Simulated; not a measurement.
# How long does r²SCAN take for In2GaAl3As6?

The system is a crystal of composition In2GaAl3As6. A relaxation of cell and atoms at the r²SCAN level (12 atoms, 4×6×6 k mesh) finished in 6.1 min, on 2 threads of a virtual AMD Turin (Zen 5).

Starting cell: 12 atoms, space group Cm, edges of 7.132, 7.123 and 7.123 Å, angles of 60°, 80.4° and 70.6°, 24.62 Å³ per atom. Relaxation of cell and atoms, computed with an electronic-structure code. Settings: plane waves to 500 eV with PAW; a 4×6×6 k mesh; no spin polarisation. r²SCAN took 6.1 min on 2 threads of a virtual AMD Turin (Zen 5). Result: relaxed volume 24.59 Å³/atom, gap 1.25 eV.

Starting cell: 12 atoms, space group Cm, edges of 7.117, 7.112 and 7.112 Å, angles of 60°, 80.4° and 70.5°, 24.49 Å³ per atom. Relaxation of cell and atoms, computed with an electronic-structure code. Settings: plane waves to 420 eV with PAW; a 6×6×6 k mesh; no spin polarisation. PBEsol took 8.8 min on 2 threads of an Arm Neoverse V1. Result: relaxed volume 24.45 Å³/atom, gap 0.70 eV.

The r²SCAN run was launched with `dft run input.yaml --threads 2 --pin off --max-ram 5120MiB --backend cpu --events-out ev --progress --plain --runs-dir out`.

Each time is the wall time of a single run on a shared host, where other jobs can slow it. The times of the program are those of a development build of December 2026. Gaps are read on the k mesh, which can miss the band edges. Results belong to these settings; their convergence is not shown here.
